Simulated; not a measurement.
# The cost of calculations on C2H6GaO

C2H6GaO (SMILES [CH3][Ga]([CH3])[O]) has 10 atoms, and is taken here as neutral and with spin multiplicity 2. A run at the CCSD(T)/def2-TZVPP level (225 basis functions) took 14 s, on one NVIDIA H100 GPU and 2 threads of an AMD EPYC 7R13 (Zen 3).

Neighbour distances: Ga–O 1.81 Å, Ga–C 1.96 Å, C–H 1.09 Å. Single points, computed with an electronic-structure code. Settings: unrestricted.

| Method | Basis | Energy (hartree) | Correlation energy (hartree) | Dipole (D) | Wall time | Hardware | Notes |
| --- | --- | --- | --- | --- | --- | --- | --- |
| PBE-D4 | def2-TZVPP (225 functions) | −2079.44201 | – | 3.03 | 11 s | 2 threads, AMD EPYC 7R13 (Zen 3) | also forces |
| r²SCAN-D4 | def2-TZVPP (225 functions) | −2079.83024 | – | 2.79 | 17 s | 2 threads, AMD EPYC 7R13 (Zen 3) | also forces |
| B3LYP-D4 | def2-TZVPP (225 functions) | −2079.99238 | – | 2.79 | 17 s | 2 threads, AMD EPYC 7R13 (Zen 3) | also forces |
| PBE0-D4 | def2-TZVPP (225 functions) | −2079.49445 | – | – | 21 s | 2 threads, AMD EPYC 7R13 (Zen 3) |  |
| ωB97M-V | def2-TZVPP (225 functions) | −2079.74420 | – | 2.65 | 97 s | 2 threads, AMD EPYC 7R13 (Zen 3) | also forces |
| B2PLYP | def2-TZVPP (225 functions) | −2079.43191 | – | – | 34 s | 2 threads, AMD EPYC 7R13 (Zen 3) | 12 frozen orbitals |
| MP2 | def2-QZVPP (440 functions) | −2078.50017 | −1.06063 | – | 18 s | 1 × NVIDIA H100 + 2 threads, AMD EPYC 7R13 (Zen 3) | 12 frozen orbitals |
| CCSD(T) | def2-TZVPP (225 functions) | −2078.23109 | −0.83918 | – | 14 s | 1 × NVIDIA H100 + 2 threads, AMD EPYC 7R13 (Zen 3) | 12 frozen orbitals |

No ratio to PBE-D4/def2-TZVPP is drawn for the higher levels, because of different hardware or settings or searches for a lower state. A busy host probably lengthened the run of CCSD(T)/def2-TZVPP.

Neighbour distances at the start: Ga–O 1.79 Å, Ga–C 1.99 Å, C–H 1.11 Å. Geometry optimisation, run with an electronic-structure code. Settings: def2-TZVP (177 functions); unrestricted. PBE0-D4 took 50 s on one NVIDIA H100 GPU and 2 threads of an AMD EPYC 7R13 (Zen 3). Result: energy −2079.49215 hartree, dipole 2.70 D.

The CCSD(T)/def2-TZVPP run was launched with `dft run in.yaml --threads 2 --pin off --events-out ev --progress --plain --max-ram 32768MiB --backend cuda --devices 0, --max-vram 18GiB`.

Times are wall-clock times, each measured once on a shared host, where other jobs can slow it. Other jobs may have used the GPU too. The times of the program are those of a development build of December 2026. Unless noted, its times include a search for a lower state from other starts. The results hold for the settings shown, and need not be converged.
